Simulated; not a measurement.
# Timings for C2H11GeNSi2: r²SCAN, CCSD(T) and more

C2H11GeNSi2 (SMILES C=C[SiH]([GeH3])N[SiH3]) has 17 atoms, and is taken here as neutral and with spin multiplicity 1. A run at the CCSD(T)/def2-SVP level (165 basis functions) took 1.7 min, on 2 threads of an Arm Neoverse V2. Every run below took under five minutes.

Neighbour distances include: Ge–Si 2.40 Å, Si–N 1.74 to 1.75 Å, Si–C 1.87 Å, C–C 1.34 Å. Single points, run with an electronic-structure code. Each run used 2 threads of an Arm Neoverse V2.
- MP2 (def2-TZVPP, 379 functions; 22 frozen orbitals): 29 s; energy −2790.97884 hartree, correlation energy −1.05005 hartree
- CCSD(T) (def2-SVP, 165 functions; 22 frozen orbitals): 1.7 min; energy −2790.27588 hartree, correlation energy −0.97497 hartree

No cost ratio is given, since the runs differ in settings.

Another geometry was used too. Neighbour distances include: Ge–Si 2.33 Å, Si–N 1.73 Å, Si–C 1.89 Å, C–C 1.32 Å. Single point, run with an electronic-structure code. Settings: def2-SVP (165 functions); no search from other starts. r²SCAN-D4 took 6.0 s on 2 threads of an Arm Neoverse V2. Result: energy −2792.89379 hartree, HOMO–LUMO gap 5.00 eV.

The CCSD(T)/def2-SVP run was launched with `dft run input.yaml --threads 2 --pin off --max-ram 5220MiB --events-out events.jsonl --progress --plain --runs-dir runs`.

Each time is the wall time of a single run on a host shared with other jobs, which makes it rough. The program was a development build of December 2026, and later builds may differ in speed. Unless noted, its times include a search for a lower state from other starts. The results hold for the settings shown, and need not be converged.
